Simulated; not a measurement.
# The cost of calculations on SrCdTe2

The system is a crystal of composition SrCdTe2. A run at the HSE06 level (4 atoms, 4×4×4 k mesh) needed 3.5 min, on 4 threads of an Arm Neoverse N1. Every run below took under five minutes.

Cell: 4 atoms, space group R-3m, edges of 7.840 Å, angles of 33.5°, 32.61 Å³ per atom. Single points with forces, stress and bands on a path, computed with an electronic-structure code. Settings: no spin polarisation. Each run used 4 threads of an Arm Neoverse N1.
- PBE (plane waves to 420 eV with PAW; 6×6×6 mesh): 6.2 s; gap 0.99 eV, pressure 0.8 GPa, largest force 0.006 eV/Å
- r²SCAN (plane waves to 500 eV with PAW; 6×6×6 mesh; also fields on a grid): 15 s; gap 1.42 eV, pressure 0.3 GPa, largest force 0.000 eV/Å
- HSE06 (plane waves to 420 eV with PAW; 4×4×4 mesh): 3.5 min; gap 1.73 eV, pressure 0.1 GPa, largest force 0.027 eV/Å

No ratio to PBE is drawn for r²SCAN or HSE06, since the runs differ in settings.

The HSE06 run was launched with `dft run input.yaml --threads 4 --pin off --max-ram 3686MiB --backend cpu --events-out ev --progress --plain --runs-dir out`.

Times are wall-clock times, each measured once on a shared host, where other jobs can slow it. The times of the program are those of a development build of December 2026. Gaps are read on the k mesh, which can miss the band edges. Results belong to these settings; their convergence is not shown here.
